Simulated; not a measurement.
# What PBE and CCSD(T) cost for CH4NNaSi

CH4NNaSi has 8 atoms, and is taken here as neutral and with spin multiplicity 1. A run at the CCSD(T)/def2-TZVPP level (192 basis functions) needed 23 s, on 2 threads of an Intel Xeon 6975P-C (Granite Rapids). Every run below took under a minute.

Neighbour distances include: Na–Si 3.29 Å, Si–N 1.71 Å, Na–C 2.36 Å, C–N 1.28 Å. Single points, run with an electronic-structure code. Settings: def2-TZVPP (192 functions). Each one ran with 2 threads of an Intel Xeon 6975P-C (Granite Rapids).

| Method | Energy (hartree) | Correlation energy (hartree) | HOMO–LUMO gap (eV) | Wall time | Notes |
| --- | --- | --- | --- | --- | --- |
| PBE-D4 | −546.67278 | – | – | 1.4 s |  |
| r²SCAN-D4 | −546.93932 | – | – | 2.1 s |  |
| B3LYP-D4 | −547.10514 | – | – | 2.0 s |  |
| PBE0-D4 | −546.71531 | – | 2.99 | 1.8 s |  |
| ωB97M-V | −546.97429 | – | – | 4.9 s |  |
| CCSD(T) | −546.15919 | −0.72470 | – | 23 s | 8 frozen orbitals |

With matching settings and hardware, r²SCAN-D4 took about 1.6 times as long as PBE-D4, ωB97M-V about 3.6 times and CCSD(T) about 17 times.

The CCSD(T) run was launched with `dft run in.yaml --threads 2 --pin off --events-out ev --progress --plain --max-ram 4352MiB`.

Times are wall-clock times, each measured once on a shared host, where other jobs can slow it. The times of the program are those of a development build of December 2026. Unless noted, its times include a search for a lower state from other starts. Results belong to these settings; their convergence is not shown here.
